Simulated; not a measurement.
# What HF and r²SCAN cost for C2H6BrSn

C2H6BrSn has 10 atoms, and is taken here with a charge of +1 and with spin multiplicity 1. A run at the r²SCAN-D4/def2-SVP level (116 basis functions) finished in 2.0 s, on 2 threads of an Arm Neoverse V2. Every run below took under ten seconds.

Neighbour distances: Sn–Br 2.52 Å, C–C 1.33 Å, C–H 1.08 to 1.09 Å. No bond of normal length joins C2H4, SnBr, H and H, which come within 0.84 Å. Single points, computed with an electronic-structure code. Each run used 2 threads of an Arm Neoverse V2.
- r²SCAN-D4 (def2-SVP, 116 functions; no search from other starts; core potential): 2.0 s; energy −2867.65071 hartree
- HF (STO-3G, 61 functions): 0.56 s; energy −8586.02153 hartree

No cost ratio is given, since the runs differ in settings.

The r²SCAN-D4/def2-SVP run was launched with `dft run input.yaml --threads 2 --pin off --max-ram 4350MiB --events-out events.jsonl --progress --plain --runs-dir runs`.

Each time is the wall time of a single run on a shared host, where other jobs can slow it. The program was a development build of December 2026, and later builds may differ in speed. Unless noted, its times include a search for a lower state from other starts. The results hold for the settings shown, and need not be converged.
